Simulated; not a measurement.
# GaNHO at 11 levels of theory: results, times and hardware

GaNHO has 4 atoms, and is taken here as neutral and with spin multiplicity 4, which need not be its ground state. A run at the CCSDT(Q)/cc-pVDZ level (60 basis functions) needed 9.9 min, on 1 thread of an Arm Neoverse N1.

Neighbour distances: Ga–O 1.65 Å, Ga–N 1.82 Å, N–H 1.03 Å. Single points, computed with an electronic-structure code. Settings: unrestricted. Each run used 1 thread of an Arm Neoverse N1.

| Method | Basis | Energy (hartree) | Correlation energy (hartree) | Wall time | Notes |
| --- | --- | --- | --- | --- | --- |
| PBE | cc-pVDZ (60 functions) | −2054.74714 | – | 12 s |  |
| r²SCAN | cc-pVDZ (60 functions) | −2055.10431 | – | 35 s |  |
| HF | cc-pVDZ (60 functions) | −2052.94676 | – | 16 s |  |
| B3LYP | cc-pVDZ (60 functions) | −2055.22661 | – | 11 s |  |
| HSE06 | cc-pVDZ (60 functions) | −2054.77565 | – | 12 s |  |
| ωB97M-V | cc-pVDZ (60 functions) | −2055.03079 | – | 50 s |  |
| B2PLYP | cc-pVDZ (60 functions) | −2054.64327 | – | 28 s | 16 frozen orbitals |
| MP2 | def2-SVP (65 functions) | −2052.93642 | −0.31863 | 21 s | 16 frozen orbitals; also forces |
| RPA@PBE | cc-pVDZ (60 functions) | −2053.46209 | −0.61678 | 17 s | 16 frozen orbitals |
| CCSD(T) | cc-pVDZ (60 functions) | −2053.30692 | −0.36015 | 83 s | 16 frozen orbitals |
| CCSDT(Q) | cc-pVDZ (60 functions) | −2053.30976 | −0.36298 | 9.9 min | 16 frozen orbitals |

No ratio to PBE/cc-pVDZ is drawn for the higher levels, because of different settings or searches for a lower state. CCSDT(Q)/cc-pVDZ lies 2.84 millihartree below CCSD(T)/cc-pVDZ.

The CCSDT(Q)/cc-pVDZ run was launched with `dft run in.yaml --threads 1 --pin off --events-out ev --progress --plain --max-ram 2393MiB`.

Each time is the wall time of a single run on a shared host, where other jobs can slow it. The times of the program are those of a development build of December 2026. Unless noted, its times include a search for a lower state from other starts. Results belong to these settings; their convergence is not shown here.
